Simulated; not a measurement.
# How long does CCSDT(Q) take for TaHO?

TaHO has 3 atoms, and is taken here as neutral and with spin multiplicity 3, which need not be its ground state. A run at the CCSDT(Q)/def2-TZVPP level (101 basis functions) needed 79 s, on one NVIDIA H100 GPU and 2 threads of an AMD EPYC 7R13 (Zen 3). Every run below took under five minutes.

Neighbour distances: Ta–O 1.70 Å, Ta–H 1.78 Å. Single points, computed with an electronic-structure code. Settings: unrestricted; core potential.

| Method | Basis | Energy (hartree) | Correlation energy (hartree) | Wall time | Hardware | Notes |
| --- | --- | --- | --- | --- | --- | --- |
| PBE | def2-TZVPP (101 functions) | −132.79511 | – | 3.3 s | 1 × NVIDIA H100 + 2 threads, AMD EPYC 7R13 (Zen 3) |  |
| r²SCAN | def2-TZVPP (101 functions) | −132.83172 | – | 6.0 s | 1 × NVIDIA H100 + 2 threads, AMD EPYC 7R13 (Zen 3) |  |
| HF | def2-TZVPP (101 functions) | −131.84608 | – | 5.5 s | 1 thread, AMD EPYC 7R13 (Zen 3) |  |
| B3LYP | def2-TZVPP (101 functions) | −132.85750 | – | 2.8 s | 1 × NVIDIA H100 + 2 threads, AMD EPYC 7R13 (Zen 3) |  |
| PBE0 | def2-TZVPP (101 functions) | −132.74068 | – | 3.0 s | 1 × NVIDIA H100 + 2 threads, AMD EPYC 7R13 (Zen 3) |  |
| ωB97M-V | def2-TZVPP (101 functions) | −132.71687 | – | 7.0 s | 1 × NVIDIA H100 + 2 threads, AMD EPYC 7R13 (Zen 3) |  |
| B2PLYP | def2-TZVPP (101 functions) | −132.60833 | – | 13 s | 1 × NVIDIA H100 + 2 threads, AMD EPYC 7R13 (Zen 3) | 5 frozen orbitals |
| RPA@PBE | def2-TZVPP (101 functions) | −132.41300 | −0.61095 | 10 s | 1 × NVIDIA H100 + 2 threads, AMD EPYC 7R13 (Zen 3) | 5 frozen orbitals |
| CCSD(T) | def2-TZVPP (101 functions) | −132.24149 | −0.39540 | 20 s | 1 × NVIDIA H100 + 2 threads, AMD EPYC 7R13 (Zen 3) | 5 frozen orbitals |
| CCSD(T) | def2-QZVPP (168 functions) | −132.26961 | −0.41804 | 27 s | 1 × NVIDIA H100 + 2 threads, AMD EPYC 7R13 (Zen 3) | 5 frozen orbitals |
| CCSDT(Q) | def2-TZVPP (101 functions) | −132.24287 | −0.39679 | 79 s | 1 × NVIDIA H100 + 2 threads, AMD EPYC 7R13 (Zen 3) | 5 frozen orbitals |

No ratio to PBE/def2-TZVPP is drawn for the higher levels, because of different settings or searches for a lower state. CCSDT(Q)/def2-TZVPP lies 1.38 millihartree below CCSD(T)/def2-TZVPP.

The CCSDT(Q)/def2-TZVPP run was launched with `dft run in.yaml --threads 2 --pin off --events-out ev --progress --plain --max-ram 24576MiB --backend cuda --devices 0, --max-vram 18GiB`.

Times are wall-clock times, each measured once on a host shared with other jobs, which makes it rough. Other jobs may have used the GPU too. The program was a development build of December 2026, and later builds may differ in speed. Unless noted, its times include a search for a lower state from other starts. The results hold for the settings shown, and need not be converged.
